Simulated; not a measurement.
# Pd2H2: results and run times by method

Pd2H2 has 4 atoms, and is taken here with a charge of +1 and with spin multiplicity 2. A run at the CCSD(T)/def2-TZVPP level (140 basis functions) finished in 3.8 min, on 4 threads of an Arm Neoverse V1, building on an earlier run.

Neighbour distances: Pd–Pd 2.64 Å, Pd–H 1.66 Å. Single points, computed with an electronic-structure code. Settings: unrestricted; core potential. Each one ran with 4 threads of an Arm Neoverse V1.

| Method | Basis | Energy (hartree) | Correlation energy (hartree) | Wall time | Notes |
| --- | --- | --- | --- | --- | --- |
| PBE-D4 | def2-TZVP (92 functions) | −256.76830 | – | 3.3 s | no search from other starts; started from an earlier run |
| r²SCAN-D4 | def2-TZVP (92 functions) | −256.81199 | – | 7.5 s | no search from other starts; started from an earlier run |
| PBE0-D4 | def2-TZVP (92 functions) | −256.69153 | – | 11 s |  |
| CCSD(T) | def2-TZVPP (140 functions) | −256.29123 | −1.31293 | 3.8 min | no frozen orbitals; no search from other starts; started from an earlier run |

No ratio to PBE-D4/def2-TZVP is drawn for r²SCAN-D4/def2-TZVP, PBE0-D4/def2-TZVP or CCSD(T)/def2-TZVPP, because of different settings or a start from an earlier run. ⟨S²⟩ of the unrestricted determinant reaches 1.20, against 0.75 for a pure spin state. The T1 diagnostic reaches 0.046, so coupled cluster is less dependable here than usual.

The CCSD(T)/def2-TZVPP run was launched with `dft run in.yaml --threads 4 --pin off --events-out ev --progress --plain --max-ram 3916MiB`.

Each time is the wall time of a single run on a shared host, where other jobs can slow it. The program was a development build of December 2026, and later builds may differ in speed. Unless noted, its times include a search for a lower state from other starts. The results hold for the settings shown, and need not be converged.
